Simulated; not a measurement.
# How long does r²SCAN take for CoSi11N15?

The system is a supercell of composition CoSi11N15 with a charge of +1 per cell. A run at the r²SCAN level (27 atoms, 1×1×1 shifted k mesh) took 12 s, on 8 threads of an Arm Neoverse V1.

Cell: 27 atoms, edges of 7.663, 7.663 and 5.852 Å, angles of 90°, 90° and 120°, 11.02 Å³ per atom. Single points with forces, computed with an electronic-structure code. Settings: a 1×1×1 shifted k mesh; spin-polarised; total moment held. Each run used 8 threads of an Arm Neoverse V1.
- LDA (plane waves to 420 eV with PAW (an earlier set)): 4.0 s; gap 0.20 eV, largest force 0.592 eV/Å, net moment 1.00 μB
- PBE (plane waves to 550 eV with PAW (an earlier set)): 6.8 s; gap 0.28 eV, largest force 0.009 eV/Å, net moment 1.00 μB
- r²SCAN (plane waves to 500 eV with PAW (an earlier set)): 12 s; gap 0.41 eV, largest force 0.554 eV/Å, net moment 1.00 μB

No ratio to PBE is drawn for r²SCAN, since the runs differ in settings.

The r²SCAN run was launched with `dft run input.yaml --threads 8 --pin off --max-ram 18841MiB --backend cpu --events-out ev --progress --plain --runs-dir out`.

Times are wall-clock times, each measured once on a shared host, where other jobs can slow it. The program was a development build of December 2026, and later builds may differ in speed. With spin, its times can include a search for a lower state. Gaps lie between the cell's highest filled and lowest empty level on the k mesh. The 1×1×1 mesh is coarse, and a denser one would cost more. Some runs may not have reached the lowest state. The results hold for the settings shown, and need not be converged.
